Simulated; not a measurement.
# What PBE and PBE0 cost for BH3O2Cl2

BH3O2Cl2 has 8 atoms, and is taken here as neutral and with spin multiplicity 1. A geometry optimisation at the PBE0-D4/def2-SVP level (93 basis functions) needed 56 s, on 2 threads of an Arm Neoverse N1. Every run below took under a minute.

Neighbour distances at the start: B–Cl 1.76 to 1.83 Å, B–O 1.33 Å, O–H 0.96 to 0.98 Å. No bond of normal length joins BHOCl2 and H2O, which come within 2.57 Å. Geometry optimisation, computed with an electronic-structure code. Settings: def2-SVP (93 functions). PBE0-D4 took 56 s on 2 threads of an Arm Neoverse N1. Result: energy −1096.73811 hartree, dipole 4.00 D.

Neighbour distances at the start: B–Cl 1.77 to 1.83 Å, B–O 1.36 Å, O–H 0.98 to 0.99 Å. No bond of normal length joins BHOCl2 and H2O, which come within 2.57 Å. Geometry optimisation, computed with an electronic-structure code. Settings: 6-31G* (89 functions). PBE-D4 took 23 s on 2 threads of an Intel Xeon Platinum 8259CL (Cascade Lake). Result: energy −1097.02067 hartree, dipole 4.01 D.

The PBE0-D4/def2-SVP run was launched with `dft run input.yaml --threads 2 --pin off --max-ram 3072MiB --backend cpu --events-out ev --progress --plain --runs-dir out`.

Times are wall-clock times, each measured once on a shared host, where other jobs can slow it. The times of the program are those of a development build of December 2026. Unless noted, its times include a search for a lower state from other starts. The results hold for the settings shown, and need not be converged.
